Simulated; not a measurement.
# What r²SCAN and CCSD(T) cost for C6H5NO

C6H5NO (SMILES C#Cc1cc(N)co1) has 13 atoms, and is taken here as neutral and with spin multiplicity 1. A run at the CCSD(T)/def2-SVP level (137 basis functions) needed 2.1 min, on 2 threads of an AMD EPYC (Zen 3).

Neighbour distances include: C–O 1.36 Å, C–N 1.39 Å, C–C 1.22 to 1.43 Å, N–H 1.01 Å. Single points, computed with an electronic-structure code. Hardware for each run: 2 threads of an AMD EPYC (Zen 3).
- MP2 (def2-TZVPP, 318 functions; 8 frozen orbitals): 49 s; energy −360.83144 hartree, correlation energy −1.37006 hartree
- CCSD(T) (def2-SVP, 137 functions; 8 frozen orbitals): 2.1 min; energy −360.25413 hartree, correlation energy −1.20171 hartree

No ratio is drawn from the two times, since the runs differ in settings.

Another geometry was used too. Neighbour distances include: C–O 1.35 Å, C–N 1.39 Å, C–C 1.20 to 1.42 Å, N–H 1.01 Å. Single point, run with an electronic-structure code. Settings: def2-SVP (137 functions); no search from other starts. r²SCAN-D4 took 6.9 s on 2 threads of an AMD EPYC (Zen 3). Result: energy −361.05454 hartree, HOMO–LUMO gap 3.63 eV.

The CCSD(T)/def2-SVP run was launched with `dft run input.yaml --threads 2 --pin off --max-ram 5220MiB --events-out events.jsonl --progress --plain --runs-dir runs`.

Times are wall-clock times, each measured once on a shared host, where other jobs can slow it. The times of the program are those of a development build of December 2026. Unless noted, its times include a search for a lower state from other starts. The results hold for the settings shown, and need not be converged.
